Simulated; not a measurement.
# WS at 10 levels of theory: results, times and hardware

WS has 2 atoms, and is taken here with a charge of +1 and with spin multiplicity 4, which need not be its ground state. A run at the CCSDT(Q)/def2-TZVPP level (98 basis functions) needed 55 s, on one NVIDIA H100 GPU and 2 threads of an AMD EPYC 7R13 (Zen 3). Every run below took under a minute.

Neighbour distances: W–S 2.03 Å. Single points, run with an electronic-structure code. Settings: unrestricted; core potential.

| Method | Basis | Energy (hartree) | Correlation energy (hartree) | Wall time | Hardware | Notes |
| --- | --- | --- | --- | --- | --- | --- |
| PBE | def2-TZVPP (98 functions) | −464.82892 | – | 9.5 s | 1 × NVIDIA H100 + 2 threads, AMD EPYC 7R13 (Zen 3) |  |
| r²SCAN | def2-TZVPP (98 functions) | −464.97035 | – | 7.0 s | 1 × NVIDIA H100 + 2 threads, AMD EPYC 7R13 (Zen 3) |  |
| HF | def2-TZVPP (98 functions) | −463.67775 | – | 17 s | 1 thread, AMD EPYC 7R13 (Zen 3) |  |
| B3LYP | def2-TZVPP (98 functions) | −464.98986 | – | 10 s | 1 × NVIDIA H100 + 2 threads, AMD EPYC 7R13 (Zen 3) |  |
| PBE0 | def2-TZVPP (98 functions) | −464.80731 | – | 11 s | 1 × NVIDIA H100 + 2 threads, AMD EPYC 7R13 (Zen 3) |  |
| ωB97M-V | def2-TZVPP (98 functions) | −464.83385 | – | 16 s | 1 × NVIDIA H100 + 2 threads, AMD EPYC 7R13 (Zen 3) |  |
| B2PLYP | def2-TZVPP (98 functions) | −464.63724 | – | 13 s | 1 × NVIDIA H100 + 2 threads, AMD EPYC 7R13 (Zen 3) | 9 frozen orbitals |
| RPA@PBE | def2-TZVPP (98 functions) | −464.13450 | −0.50249 | 16 s | 1 × NVIDIA H100 + 2 threads, AMD EPYC 7R13 (Zen 3) | 9 frozen orbitals |
| CCSD(T) | def2-TZVPP (98 functions) | −463.99215 | −0.31440 | 21 s | 1 × NVIDIA H100 + 2 threads, AMD EPYC 7R13 (Zen 3) | 9 frozen orbitals |
| CCSD(T) | def2-QZVPP (151 functions) | −464.02309 | −0.33271 | 18 s | 1 × NVIDIA H100 + 2 threads, AMD EPYC 7R13 (Zen 3) | 9 frozen orbitals |
| CCSDT(Q) | def2-TZVPP (98 functions) | −463.99787 | −0.32012 | 55 s | 1 × NVIDIA H100 + 2 threads, AMD EPYC 7R13 (Zen 3) | 9 frozen orbitals |

No ratio to PBE/def2-TZVPP is drawn for the higher levels, because of different settings or searches for a lower state. ⟨S²⟩ of the unrestricted determinant reaches 4.49, against 3.75 for a pure spin state. CCSDT(Q)/def2-TZVPP lies 5.72 millihartree below CCSD(T)/def2-TZVPP. The T1 diagnostic reaches 0.085, so coupled cluster is less dependable here than usual. A busy host probably lengthened several of these runs.

The CCSDT(Q)/def2-TZVPP run was launched with `dft run in.yaml --threads 2 --pin off --events-out ev --progress --plain --max-ram 24576MiB --backend cuda --devices 0, --max-vram 18GiB`.

Times are wall-clock times, each measured once on a host shared with other jobs, which makes it rough. Other jobs may have used the GPU too. The program was a development build of December 2026, and later builds may differ in speed. Unless noted, its times include a search for a lower state from other starts. The results hold for the settings shown, and need not be converged.
